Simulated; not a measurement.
# What PBE and CCSD(T) cost for C2H6BFO

C2H6BFO (SMILES OCCBF) has 11 atoms, and is taken here as neutral and with spin multiplicity 1. A run at the CCSD(T)/def2-TZVPP level (239 basis functions) finished in 69 s, on 4 threads of an Intel Xeon Platinum 8259CL (Cascade Lake). Every run below took under five minutes.

Neighbour distances include: C–O 1.41 Å, B–F 1.33 Å, C–C 1.52 Å, B–C 1.56 Å. Single points, computed with an electronic-structure code. Each one ran with 4 threads of an Intel Xeon Platinum 8259CL (Cascade Lake).

| Method | Basis | Energy (hartree) | Correlation energy (hartree) | HOMO–LUMO gap (eV) | Dipole (D) | Wall time | Notes |
| --- | --- | --- | --- | --- | --- | --- | --- |
| PBE-D4 | def2-TZVPP (239 functions) | −279.57737 | – | 4.52 | 1.52 | 1.9 s | also forces |
| r²SCAN-D4 | def2-TZVPP (239 functions) | −279.75777 | – | 5.29 | 1.60 | 3.0 s | also forces |
| PBE0-D4 | def2-TZVPP (239 functions) | −279.59790 | – | 7.23 | – | 1.9 s |  |
| ωB97M-V | def2-TZVPP (239 functions) | −279.79842 | – | 11.62 | 1.68 | 7.5 s | also forces |
| ωB97X-V | def2-TZVPP (239 functions) | −279.81681 | – | 11.96 | – | 5.5 s |  |
| B2PLYP | def2-TZVPP (239 functions) | −279.70088 | – | – | – | 3.9 s | 5 frozen orbitals |
| MP2 | def2-QZVPP (465 functions) | −279.40168 | −1.00567 | – | – | 18 s | 5 frozen orbitals |
| CCSD(T) | def2-TZVPP (239 functions) | −279.38364 | −1.00055 | – | – | 69 s | 5 frozen orbitals |

At the same numerical settings on the same kind of machine, r²SCAN-D4/def2-TZVPP took about 1.6 times as long as PBE-D4/def2-TZVPP, and ωB97M-V/def2-TZVPP about 3.9 times. No ratio to PBE-D4/def2-TZVPP is drawn for the other higher levels, since the runs differ in settings.

The CCSD(T)/def2-TZVPP run was launched with `dft run in.yaml --threads 4 --pin off --events-out ev --progress --plain --max-ram 10444MiB`.

Each time is the wall time of a single run on a shared host, where other jobs can slow it. The times of the program are those of a development build of December 2026. Unless noted, its times include a search for a lower state from other starts. Results belong to these settings; their convergence is not shown here.
